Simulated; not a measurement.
# What HF and r²SCAN cost for CFLiO

CFLiO (SMILES F[C+]1[Li-][O]1) has 4 atoms, and is taken here as neutral and with spin multiplicity 1. A run at the r²SCAN-D4/def2-SVP level (51 basis functions) finished in 0.92 s, on 1 thread of an Arm Neoverse V2. Every run below took under ten seconds.

Neighbour distances: C–F 1.40 Å, C–O 1.24 Å, Li–O 1.78 Å, Li–C 1.88 Å. Single points, run with an electronic-structure code. Each one ran with 1 thread of an Arm Neoverse V2.

| Method | Basis | Energy (hartree) | Wall time | Notes |
| --- | --- | --- | --- | --- |
| r²SCAN-D4 | def2-SVP (51 functions) | −220.42075 | 0.92 s | no search from other starts |
| HF | STO-3G (20 functions) | −216.62520 | 0.08 s |  |

No cost ratio is given, since the runs differ in settings.

The r²SCAN-D4/def2-SVP run was launched with `dft run input.yaml --threads 1 --pin off --max-ram 2610MiB --events-out events.jsonl --progress --plain --runs-dir runs`.

Each time is the wall time of a single run on a shared host, where other jobs can slow it. The times of the program are those of a development build of December 2026. Unless noted, its times include a search for a lower state from other starts. The results hold for the settings shown, and need not be converged.
